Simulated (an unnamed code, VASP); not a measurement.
PbSO: results and run times by method

The system is a slab of composition PbSO. A run at the HSE06 level (3 atoms, 6×6×1 k mesh) needed 1.9 min in the unnamed code, on 4 threads of an Arm Neoverse V2.

Cell: 3 atoms, edges of 3.601, 3.601 and 29.366 Å, angles of 90°, 90° and 120°. Single points with forces and stress, run with the unnamed code. Settings: no spin polarisation.

Method  Basis        k mesh   Gap (eV)  Largest force (eV/Å)  Wall time  Hardware                    Notes
PBE     PAW, 420 eV  12×12×1  0.24      0.322                 6.3 s      4 threads, Arm Neoverse V2  also bands on a path
r²SCAN  PAW, 500 eV  6×6×1    0.43      0.014                 5.5 s      4 threads, Arm Neoverse V1
HF      PAW, 420 eV  6×6×1    6.43      1.020                 2.1 min    4 threads, Arm Neoverse V2  also bands on a path
HSE06   PAW, 420 eV  6×6×1    0.92      0.309                 1.9 min    4 threads, Arm Neoverse V2  also bands on a path
PBE0    PAW, 420 eV  6×6×1    1.59      0.336                 2.0 min    4 threads, Arm Neoverse V2  also bands on a path and fields on a grid

On like hardware and at like settings, HSE06 took about 0.89 times as long as HF. A ratio under one can come from fewer iterations or a quieter host. No ratio to HF is drawn for PBE0, since the runs differ in settings.

The cell is the same as above. Single points with forces and stress, computed with VASP 6.6.1. Settings: plane waves to 520 eV with PAW (O, Pb_d, S); no spin polarisation.

Method  k mesh   Gap (eV)  Largest force (eV/Å)  Hardware                                               Notes
PBE     12×12×1  0.23      0.347                 1 MPI rank, AMD EPYC (Zen 5)
r²SCAN  12×12×1  0.42      0.065                 1 MPI rank, AMD EPYC 7R43 (Zen 3)
PBE0    6×6×1    1.60      0.350                 1 MPI rank, Intel Xeon Platinum 8259CL (Cascade Lake)  also fields on a grid

The gap is 0.19 eV wider with r²SCAN than with PBE.

The starting cell is the same as above. Relaxation of the atoms and part of the cell, run with the unnamed code. Settings: plane waves to 420 eV with PAW; a 6×6×1 k mesh; no spin polarisation. HSE06 took 5.8 min on 4 threads of an Arm Neoverse V2. Result: gap 1.00 eV.

Another structure of this composition, at the start: 3 atoms, edges of 3.519, 3.519 and 29.781 Å, angles of 90°, 90° and 120°. Relaxations of the atoms and part of the cell, run with the unnamed code. Settings: a 12×12×1 k mesh; no spin polarisation. Each one ran with 4 threads of an Arm Neoverse V1.

Method  Basis        Gap (eV)  Wall time
LDA     PAW, 420 eV  none      20 s
r²SCAN  PAW, 500 eV  none      38 s

No cost ratio is given, since the runs differ in settings.

The HSE06 (single point) run was launched with:
    dft run input.yaml --threads 4 --pin off --max-ram 5529MiB --backend cpu --events-out ev --progress --plain --runs-dir out

Times are wall-clock times, each measured once on a host shared with other jobs, which makes it rough. The unnamed code was a development build of December 2026, and later builds may differ in speed. Gaps lie between the cell's highest filled and lowest empty level on the k mesh. Results belong to these settings; their convergence is not shown here.
